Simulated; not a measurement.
# AuGe127 at 2 levels of theory: results, times and hardware

The system is a supercell of composition AuGe127 with a charge of +1 per cell. A run at the HSE06 level (128 atoms, 1×1×1 shifted k mesh) took 5.9 min, on one NVIDIA GB300 GPU and 8 threads of an Arm Neoverse V2.

Cell: 128 atoms, edges of 16.053 Å, angles of 60°, 22.85 Å³ per atom. Single point with forces, populations and analysis of states, run with an electronic-structure code. Settings: plane waves to 420 eV with PAW; a 1×1×1 shifted k mesh; no spin polarisation; symmetry off. HSE06 took 5.9 min on one NVIDIA GB300 GPU and 8 threads of an Arm Neoverse V2. Result: largest force 0.326 eV/Å.

At one k point in this cell, the results of HSE06 may be off.

Starting cell: 128 atoms, edges of 16.053 Å, angles of 60°, 22.85 Å³ per atom. Its atoms' positions may differ from those above. Relaxation of the atoms, computed with an electronic-structure code. Further output: populations. Settings: plane waves to 420 eV with PAW; a 1×1×1 shifted k mesh; no spin polarisation; symmetry off. PBEsol took 20 s on one NVIDIA GB300 GPU and 8 threads of an Arm Neoverse V2. Result: gap 0.45 eV.

The HSE06 run was launched with `dft run in.yaml --threads 8 --pin off --max-ram 118750MiB --runs-dir r --events-out ev --progress --plain --backend cuda --devices 0,`.

Times are wall-clock times, each measured once on a shared host, where other jobs can slow it. Other jobs may have used the GPU too. The times of the program are those of a development build of December 2026. Gaps lie between the cell's highest filled and lowest empty level on the k mesh. Results belong to these settings; their convergence is not shown here.
